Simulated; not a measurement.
# The cost of calculations on GaSiH4O4Cl

GaSiH4O4Cl has 11 atoms, and is taken here as neutral and with spin multiplicity 1. A run at the CCSD(T)/def2-TZVPP level (312 basis functions) took 14 s, on one NVIDIA H100 GPU and 1 thread of an AMD EPYC 7R13 (Zen 3). Every run below took under a minute.

Neighbour distances include: Ga–Cl 2.16 Å, Ga–Si 2.72 Å, Ga–O 1.86 to 2.13 Å, Si–O 1.62 to 1.72 Å. Single points, computed with an electronic-structure code. Each run used one NVIDIA H100 GPU and 1 thread of an AMD EPYC 7R13 (Zen 3).

| Method | Basis | Energy (hartree) | Correlation energy (hartree) | Wall time | Notes |
| --- | --- | --- | --- | --- | --- |
| PBE | def2-TZVP (270 functions) | −2977.37215 | – | 5.0 s | unrestricted |
| r²SCAN | def2-TZVP (270 functions) | −2978.12258 | – | 7.0 s | unrestricted |
| HF | def2-SVP (144 functions) | −2973.04840 | – | 2.6 s | unrestricted |
| B3LYP | def2-TZVP (270 functions) | −2978.40489 | – | 4.4 s | unrestricted |
| PBE0 | def2-TZVP (270 functions) | −2977.47804 | – | 9.0 s | unrestricted |
| ωB97M-V | def2-TZVP (270 functions) | −2978.10673 | – | 12 s | unrestricted |
| B2PLYP | def2-TZVP (270 functions) | −2977.47655 | – | 7.0 s | 28 frozen orbitals; unrestricted |
| MP2 | def2-QZVPP (577 functions) | −2975.48360 | −1.44544 | 12 s | 28 frozen orbitals |
| CCSD(T) | def2-TZVPP (312 functions) | −2975.37221 | −1.41115 | 14 s | 28 frozen orbitals |

No ratio to PBE/def2-TZVP is drawn for the higher levels, because of different settings or searches for a lower state.

The CCSD(T)/def2-TZVPP run was launched with `dft run in.yaml --threads 1 --pin off --events-out ev --progress --plain --max-ram 16896MiB --backend cuda --devices 0, --max-vram 18GiB`.

Times are wall-clock times, each measured once on a host shared with other jobs, which makes it rough. Other jobs may have used the GPU too. The program was a development build of December 2026, and later builds may differ in speed. Unless noted, its times include a search for a lower state from other starts. Results belong to these settings; their convergence is not shown here.
